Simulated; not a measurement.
# Timings for CH4FGeNSi: r²SCAN, CCSD(T) and more

CH4FGeNSi (SMILES N#[C][GeH2][SiH2]F) has 9 atoms, and is taken here as neutral and with spin multiplicity 1. A run at the CCSD(T)/def2-SVP level (112 basis functions) finished in 14 s, on 2 threads of an Arm Neoverse V1. Every run below took under a minute.

Neighbour distances include: Ge–Si 2.38 Å, Ge–C 1.93 Å, Si–F 1.63 Å, C–N 1.16 Å. Single points, run with an electronic-structure code. Hardware for each run: 2 threads of an Arm Neoverse V1.

| Method | Basis | Energy (hartree) | Correlation energy (hartree) | Wall time | Notes |
| --- | --- | --- | --- | --- | --- |
| MP2 | def2-TZVPP (239 functions) | −2559.49766 | −0.96176 | 6.9 s | 17 frozen orbitals |
| CCSD(T) | def2-SVP (112 functions) | −2558.76332 | −0.84098 | 14 s | 17 frozen orbitals |

No cost ratio is given, since the runs differ in settings.

Another geometry was used too. Neighbour distances include: Ge–Si 2.34 Å, Ge–C 1.91 Å, Si–F 1.61 Å, C–N 1.15 Å. Single point, computed with an electronic-structure code. Settings: def2-SVP (112 functions); no search from other starts. r²SCAN-D4 took 2.8 s on 2 threads of an Arm Neoverse V1. Result: energy −2560.99668 hartree, HOMO–LUMO gap 6.24 eV.

The CCSD(T)/def2-SVP run was launched with `dft run input.yaml --threads 2 --pin off --max-ram 5220MiB --events-out events.jsonl --progress --plain --runs-dir runs`.

Each time is the wall time of a single run on a shared host, where other jobs can slow it. The program was a development build of December 2026, and later builds may differ in speed. Unless noted, its times include a search for a lower state from other starts. The results hold for the settings shown, and need not be converged.
